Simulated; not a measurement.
# Timings for TaCu4: PBE and r²SCAN

The system is a crystal of composition TaCu4. A run at the r²SCAN level (5 atoms, 10×10×10 k mesh) took 26 s, on 1 thread of an Intel Xeon 6975P-C (Granite Rapids). Every run below took under five minutes.

Cell: 5 atoms, space group I4/m, edges of 4.533 Å, angles of 101.1°, 101.1° and 127.9°, 13.20 Å³ per atom. Single points with forces and stress, computed with an electronic-structure code. Settings: a 10×10×10 k mesh; no spin polarisation. Hardware for each run: 1 thread of an Intel Xeon 6975P-C (Granite Rapids).
- PBE (plane waves to 420 eV with PAW; also bands on a path, DOS, Bader charges, populations and fields on a grid): 77 s; no gap, pressure 0.0 GPa, largest force 0.002 eV/Å
- r²SCAN (plane waves to 500 eV with PAW): 26 s; no gap, pressure −5.8 GPa, largest force 0.017 eV/Å

No cost ratio is given, since the runs differ in settings.

The r²SCAN run was launched with `dft run input.yaml --threads 1 --pin off --max-ram 2560MiB --backend cpu --events-out ev --progress --plain --runs-dir out`.

Times are wall-clock times, each measured once on a host shared with other jobs, which makes it rough. The program was a development build of December 2026, and later builds may differ in speed. The results hold for the settings shown, and need not be converged.
